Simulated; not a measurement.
# Na2Pd at 2 levels of theory: results, times and hardware

The system is a crystal of composition Na2Pd. A run at the r²SCAN level (3 atoms, 18×18×6 k mesh) needed 1.9 min, on 1 thread of an Arm Neoverse V1.

Cell: 3 atoms, space group P-3m1, edges of 3.131, 3.131 and 7.965 Å, angles of 90°, 90° and 120°, 22.54 Å³ per atom. Single points with forces and stress, run with an electronic-structure code. Settings: no spin polarisation. Hardware for each run: 1 thread of an Arm Neoverse V1.

| Method | Basis | k mesh | Gap (eV) | Pressure (GPa) | Largest force (eV/Å) | Wall time | Notes |
| --- | --- | --- | --- | --- | --- | --- | --- |
| PBE | PAW, 420 eV | 6×6×2 | none | 0.0 | 0.060 | 1.3 s |  |
| r²SCAN | PAW, 500 eV | 18×18×6 | none | −1.1 | 0.123 | 1.9 min | also bands on a path, DOS, Bader charges, populations and fields on a grid |

No cost ratio is given, since the runs differ in settings.

The r²SCAN run was launched with `dft run input.yaml --threads 1 --pin off --max-ram 3072MiB --backend cpu --events-out ev --progress --plain --runs-dir out`.

Each time is the wall time of a single run on a host shared with other jobs, which makes it rough. The times of the program are those of a development build of December 2026. Results belong to these settings; their convergence is not shown here.
